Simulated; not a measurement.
# C2H7GaSe at 2 levels of theory: results, times and hardware

C2H7GaSe has 11 atoms, and is taken here with a charge of +1 and with spin multiplicity 2. A run at the ωB97M-V/6-31G level (86 basis functions) took 23 s, on 4 threads of an Arm Neoverse N1. Every run below took under a minute.

Neighbour distances include: Ga–Se 2.67 Å, C–Se 1.94 to 1.98 Å, Ga–C 1.97 Å, Ga–H 1.56 to 1.57 Å. Single point with forces, computed with an electronic-structure code. Settings: 6-31G (86 functions); restricted open-shell. ωB97M-V took 23 s on 4 threads of an Arm Neoverse N1. Result: energy −4405.47113 hartree.

Another geometry was used too. Neighbour distances include: Ga–Se 2.99 Å, C–Se 2.18 to 2.22 Å, Ga–C 2.21 Å, Ga–H 1.75 Å. The geometry need not be a minimum. Single point with forces, computed with an electronic-structure code. Settings: STO-3G (53 functions); unrestricted. ωB97X-V took 38 s on 4 threads of an Arm Neoverse N1. Result: energy −4355.95506 hartree.

The ωB97M-V/6-31G run was launched with `dft run in.yaml --threads 4 --pin off --events-out ev --progress --plain --max-ram 10444MiB`.

Times are wall-clock times, each measured once on a host shared with other jobs, which makes it rough. The program was a development build of December 2026, and later builds may differ in speed. Unless noted, its times include a search for a lower state from other starts. Results belong to these settings; their convergence is not shown here.
